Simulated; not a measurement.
# The cost of calculations on LaCuSe2

The system is a crystal of composition LaCuSe2. A run at the r²SCAN level (4 atoms, 8×8×8 k mesh) took 22 s, on 2 threads of an Intel Xeon Platinum 8488C (Sapphire Rapids). Every run below took under a minute.

Cell: 4 atoms, space group R-3m, edges of 6.531 Å, angles of 38.2°, 23.87 Å³ per atom. Single points with forces, stress and bands on a path, run with an electronic-structure code. Settings: an 8×8×8 k mesh; no spin polarisation. Each run used 2 threads of an Intel Xeon Platinum 8488C (Sapphire Rapids).

| Method | Basis | Gap (eV) | Pressure (GPa) | Largest force (eV/Å) | Wall time | Notes |
| --- | --- | --- | --- | --- | --- | --- |
| PBE | PAW, 420 eV | 1.23 | 0.4 | 0.044 | 11 s | also fields on a grid |
| r²SCAN | PAW, 500 eV | 1.45 | 0.0 | 0.000 | 22 s |  |

No cost ratio is given, since the runs differ in settings.

The r²SCAN run was launched with `dft run input.yaml --threads 2 --pin off --max-ram 2211MiB --backend cpu --events-out ev --progress --plain --runs-dir out`.

Each time is the wall time of a single run on a shared host, where other jobs can slow it. The times of the program are those of a development build of December 2026. Gaps are read on the k mesh, which can miss the band edges. The results hold for the settings shown, and need not be converged.
